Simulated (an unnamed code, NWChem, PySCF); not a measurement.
# ZnH2 at 16 levels of theory: results, times and hardware

ZnH2 has 3 atoms, and is taken here as neutral and with spin multiplicity 1. A run at the CCSD(T)/def2-TZVPP level (92 basis functions) took 0.75 s in the unnamed code, on 4 threads of an Arm Neoverse V1, building on an earlier run.

Neighbour distances: Zn–H 1.53 Å. Single points, computed with the unnamed code. Settings: no search from other starts; started from an earlier run. Each run used 4 threads of an Arm Neoverse V1.

| Method | Basis | Energy (hartree) | Correlation energy (hartree) | HOMO–LUMO gap (eV) | Wall time | Notes |
| --- | --- | --- | --- | --- | --- | --- |
| PBE-D4 | def2-TZVP (60 functions) | −1780.28917 | – | 5.48 | 0.30 s |  |
| revPBE-D4 | def2-TZVP (60 functions) | −1780.44762 | – | 5.52 | 0.25 s |  |
| r²SCAN-D4 | def2-TZVP (60 functions) | −1780.54533 | – | 6.24 | 0.65 s |  |
| HSE06-D4 | def2-TZVP (60 functions) | −1780.30636 | – | 6.61 | 0.40 s |  |
| LC-ωPBE | def2-TZVP (60 functions) | −1780.33601 | – | 11.97 | 0.35 s |  |
| r²SCAN0-D4 | def2-TZVP (60 functions) | −1780.50591 | – | 7.87 | 0.70 s |  |
| B2PLYP | def2-TZVP (60 functions) | −1780.25114 | – | – | 0.46 s | 9 frozen orbitals |
| MP2 | def2-TZVP (60 functions) | −1779.36531 | −0.43674 | – | 0.20 s | 9 frozen orbitals |
| RPA@PBE | def2-TZVP (60 functions) | −1779.47026 | −0.58032 | – | 0.45 s | 9 frozen orbitals |
| CCSD(T) | def2-TZVPP (92 functions) | −1779.43556 | −0.50587 | – | 0.75 s | 9 frozen orbitals |

No ratio to PBE-D4/def2-TZVP is drawn for the higher levels, because of different settings or a start from an earlier run.

Another geometry was used too. Neighbour distances: Zn–H 1.54 Å. Single points, computed with PySCF 2.14.0. Each one ran with 1 thread of an Arm Neoverse V1.

| Method | Basis | Energy (hartree) | Correlation energy (hartree) | HOMO–LUMO gap (eV) | Notes |
| --- | --- | --- | --- | --- | --- |
| PBE0 | STO-3G (20 functions) | −1759.45662 | – | 3.16 |  |
| B2PLYP | STO-3G (20 functions) | −1759.28833 | – | – | 5 frozen orbitals |
| MP2 | STO-3G (20 functions) | −1758.34505 | −0.09835 | – | 5 frozen orbitals |
| CISD | STO-3G (20 functions) | −1758.49345 | −0.24676 | – | 5 frozen orbitals |
| G₀W₀@r2SCAN | cc-pV(D+d)Z (53 functions) | – | – | 11.66 |  |
| CCSD(T) | STO-3G (20 functions) | −1758.41051 | −0.16382 | – | 5 frozen orbitals |

The GW gap is that between quasiparticle levels. MP2/STO-3G gives 60 % of the correlation energy of CCSD(T)/STO-3G.

Neighbour distances at the start: Zn–H 1.54 Å. Geometry optimisations, computed with the unnamed code. Settings: def2-TZVPP (92 functions). Hardware for each run: 2 threads of an Arm Neoverse V1.

| Method | Energy (hartree) | Wall time | Notes |
| --- | --- | --- | --- |
| PBE-D4 | −1780.29038 | 2.5 s |  |
| r²SCAN-D4 | −1780.54659 | 4.6 s |  |
| B3LYP-D4 | −1780.62218 | 3.4 s |  |
| B2PLYP | −1780.27896 | 9.3 s | 9 frozen orbitals |

No ratio to PBE-D4 is drawn for r²SCAN-D4, B3LYP-D4 or B2PLYP, because of possibly different numbers of steps.

Neighbour distances: Zn–H 1.54 Å. Single points with forces, computed with NWChem 7.3.0. Each run used 1 thread of an Intel Xeon 6975P-C (Granite Rapids).

| Method | Basis | Energy (hartree) | Correlation energy (hartree) | HOMO–LUMO gap (eV) | Notes |
| --- | --- | --- | --- | --- | --- |
| BLYP | 6-31G* (38 functions) | −1780.27893 | – | 5.43 |  |
| B3LYP | 6-31G* (38 functions) | −1780.26460 | – | 6.91 |  |
| MP2 | 6-31G (31 functions) | −1778.85523 | −0.25408 | – | 5 frozen orbitals |

On like hardware and at like settings, B3LYP/6-31G* took about as long as BLYP/6-31G*. No ratio to BLYP/6-31G* is drawn for MP2/6-31G, since the runs differ in settings.

The CCSD(T)/def2-TZVPP run was launched with `dft run in.yaml --threads 4 --pin off --events-out ev --progress --plain --max-ram 3916MiB`.

Each time is the wall time of a single run on a host shared with other jobs, which makes it rough. The times of the unnamed code are those of a development build of December 2026. Unless noted, its times include a search for a lower state from other starts. The results hold for the settings shown, and need not be converged.
